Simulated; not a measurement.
# C4H6BFO3: results and run times by method

C4H6BFO3 (SMILES COC1=CC=[O+][BH-](F)O1) has 15 atoms, and is taken here as neutral and with spin multiplicity 1. A run at the CCSD(T)/def2-SVP level (156 basis functions) finished in 55 s, on 4 threads of an Arm Neoverse V2. Every run below took under a minute.

Neighbour distances include: C–O 1.27 to 1.44 Å, B–F 1.37 Å, B–O 1.51 to 1.56 Å, C–C 1.38 to 1.41 Å. Single points, computed with an electronic-structure code. Each one ran with 4 threads of an Arm Neoverse V2.

| Method | Basis | Energy (hartree) | Correlation energy (hartree) | Wall time | Notes |
| --- | --- | --- | --- | --- | --- |
| MP2 | def2-TZVPP (363 functions) | −505.67889 | −1.67894 | 9.3 s | 9 frozen orbitals |
| CCSD(T) | def2-SVP (156 functions) | −504.82859 | −1.42452 | 55 s | 9 frozen orbitals |

No ratio is drawn from the two times, since the runs differ in settings.

Another geometry was used too. Neighbour distances include: C–O 1.27 to 1.42 Å, B–F 1.38 Å, B–O 1.51 to 1.55 Å, C–C 1.37 to 1.41 Å. Single point, run with an electronic-structure code. Settings: def2-SVP (156 functions); no search from other starts. r²SCAN-D4 took 1.8 s on 4 threads of an Arm Neoverse V2. Result: energy −505.87784 hartree.

The CCSD(T)/def2-SVP run was launched with `dft run input.yaml --threads 4 --pin off --max-ram 7830MiB --events-out events.jsonl --progress --plain --runs-dir runs`.

Times are wall-clock times, each measured once on a host shared with other jobs, which makes it rough. The times of the program are those of a development build of December 2026. Unless noted, its times include a search for a lower state from other starts. The results hold for the settings shown, and need not be converged.
